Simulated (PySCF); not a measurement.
# What ωB97X-D and PBE0 cost for C5H8O2

C5H8O2 (SMILES C1=CCOCOC1) has 15 atoms, and is taken here as neutral and with spin multiplicity 1. A run at the PBE0/def2-TZVP level (265 basis functions) needed 45 s in PySCF, on 1 thread of an AMD EPYC. Every run below took under five minutes.

Neighbour distances: C–O 1.39 to 1.41 Å, C–C 1.34 to 1.50 Å, C–H 1.10 to 1.11 Å. NMR calculation with field gradients, run with PySCF 2.14.0 (with in-house routines). Settings: pcSseg-1 (159 functions); density fitting; continuum solvent, chloroform. ωB97X-D took 60 s on 1 thread of an AMD EPYC. Result: mean C shielding 81.6 ppm, mean H shielding 26.58 ppm, HOMO–LUMO gap 11.06 eV.

The geometry is the same as above. Single point, run with PySCF 2.14.0 (with in-house routines). Settings: def2-TZVP (265 functions); density fitting; continuum solvent, chloroform. PBE0 took 45 s on 1 thread of an AMD EPYC. Result: energy −345.48833 hartree, HOMO–LUMO gap 7.28 eV, dipole 0.73 D.

Each time is the wall time of a single run on a host shared with other jobs, which makes it rough. Results belong to these settings; their convergence is not shown here.
